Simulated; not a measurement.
CoSi128: results and run times by method

The system is a supercell of composition CoSi128 with a charge of +2 per cell. A run at the HSE06 level (129 atoms, 1×1×1 shifted k mesh) took 2.5 min, on one NVIDIA GB200 GPU and 8 threads of an Arm Neoverse V2. Every run below took under five minutes.

Cell: 129 atoms, edges of 15.366 Å, angles of 60°, 19.89 Å³ per atom. Single point with forces, populations and analysis of states, computed with an electronic-structure code. Settings: plane waves to 420 eV with PAW; a 1×1×1 shifted k mesh; spin-polarised; symmetry off. HSE06 took 2.5 min on one NVIDIA GB200 GPU and 8 threads of an Arm Neoverse V2. Result: largest force 0.326 eV/Å.

At one k point in this cell, the results of HSE06 may be off.

Starting cell: 129 atoms, edges of 15.366 Å, angles of 60°, 19.89 Å³ per atom. Its atoms' positions may differ from those above. Relaxation of the atoms, run with an electronic-structure code. Further output: populations. Settings: plane waves to 420 eV with PAW; a 1×1×1 shifted k mesh; spin-polarised; symmetry off. PBEsol took 8.6 s on one NVIDIA GB200 GPU and 8 threads of an Arm Neoverse V2. Result: no gap, net moment 2.68 μB.

The HSE06 run was launched with:
    dft run in.yaml --threads 8 --pin off --max-ram 118750MiB --runs-dir r --events-out ev --progress --plain --backend cuda --devices 0, --max-vram 170GiB

Each time is the wall time of a single run on a shared host, where other jobs can slow it. Other jobs may have used the GPU too. The times of the program are those of a development build of December 2026. With spin, its times can include a search for a lower state. The 1×1×1 mesh is coarse, and a denser one would cost more. Results belong to these settings; their convergence is not shown here.
